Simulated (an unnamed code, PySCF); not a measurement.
The cost of calculations on C4H6BNO2

C4H6BNO2 (SMILES N#CC1CCOBO1) has 14 atoms, and is taken here as neutral and with spin multiplicity 1. An NMR calculation at the PBE0/pcSseg-1 level (166 basis functions) needed 20 s in PySCF, on 1 thread of an Arm Neoverse V1.

Neighbour distances include: C–O 1.41 Å, C–N 1.16 Å, B–O 1.35 to 1.37 Å, C–C 1.47 to 1.53 Å. NMR calculations, run with PySCF 2.14.0 (with in-house routines). Settings: pcSseg-1 (166 functions); density fitting. Each one ran with 1 thread of an Arm Neoverse V1.

Method  Mean C shielding (ppm)  Mean H shielding (ppm)  HOMO–LUMO gap (eV)  Wall time  Notes
PBE     110.6                   27.63                   6.46                28 s
PBE0    114.7                   27.62                   9.00                20 s       continuum solvent, chloroform; also field gradients

No ratio is drawn from the two times, since the runs differ in settings.

Another geometry was used too. Neighbour distances include: C–O 1.41 to 1.42 Å, C–N 1.14 Å, B–O 1.35 Å, C–C 1.46 to 1.54 Å. Single point, run with the unnamed code. Settings: def2-SVP (142 functions); no search from other starts. r²SCAN-D4 result: energy −385.64322 hartree.

The r²SCAN-D4/def2-SVP run was launched with:
    dft run input.yaml --threads 4 --pin off --max-ram 7830MiB --events-out events.jsonl --progress --plain --runs-dir runs

Times are wall-clock times, each measured once on a shared host, where other jobs can slow it. Results belong to these settings; their convergence is not shown here.
